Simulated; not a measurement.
What PBE and CCSD(T) cost for CH5FO2Si

CH5FO2Si (SMILES OCO[SiH2]F) has 10 atoms, and is taken here as neutral and with spin multiplicity 1. A run at the CCSD(T)/def2-TZVPP level (236 basis functions) took 2.0 min, on 4 threads of an Arm Neoverse V1. Every run below took under five minutes.

Neighbour distances include: Si–F 1.60 Å, Si–O 1.63 Å, C–O 1.39 to 1.41 Å, Si–H 1.48 Å. Single points, computed with an electronic-structure code. Each one ran with 4 threads of an Arm Neoverse V1.

Method     Basis                       Energy (hartree)  Correlation energy (hartree)  HOMO–LUMO gap (eV)  Dipole (D)  Wall time  Notes
PBE-D4     def2-TZVPP (236 functions)  −580.67915        –                             6.95                2.10        2.0 s      also forces
r²SCAN-D4  def2-TZVPP (236 functions)  −580.97286        –                             7.81                2.14        3.8 s      also forces
PBE0-D4    def2-TZVPP (236 functions)  −580.71328        –                             9.49                –           2.2 s
ωB97M-V    def2-TZVPP (236 functions)  −581.02658        –                             13.45               2.15        8.5 s      also forces
ωB97X-V    def2-TZVPP (236 functions)  −580.99529        –                             14.00               –           6.5 s
B2PLYP     def2-TZVPP (236 functions)  −580.83395        –                             –                   –           3.9 s      9 frozen orbitals
MP2        def2-QZVPP (448 functions)  −580.25029        −1.09981                      –                   –           16 s       9 frozen orbitals
CCSD(T)    def2-TZVPP (236 functions)  −580.20435        −1.07747                      –                   –           2.0 min    9 frozen orbitals

With matching settings and hardware, r²SCAN-D4/def2-TZVPP took about 1.9 times as long as PBE-D4/def2-TZVPP, and ωB97M-V/def2-TZVPP about 4.3 times. No ratio to PBE-D4/def2-TZVPP is drawn for the other higher levels, since the runs differ in settings.

The CCSD(T)/def2-TZVPP run was launched with:
    dft run in.yaml --threads 4 --pin off --events-out ev --progress --plain --max-ram 10444MiB

Each time is the wall time of a single run on a host shared with other jobs, which makes it rough. The program was a development build of December 2026, and later builds may differ in speed. Unless noted, its times include a search for a lower state from other starts. Results belong to these settings; their convergence is not shown here.
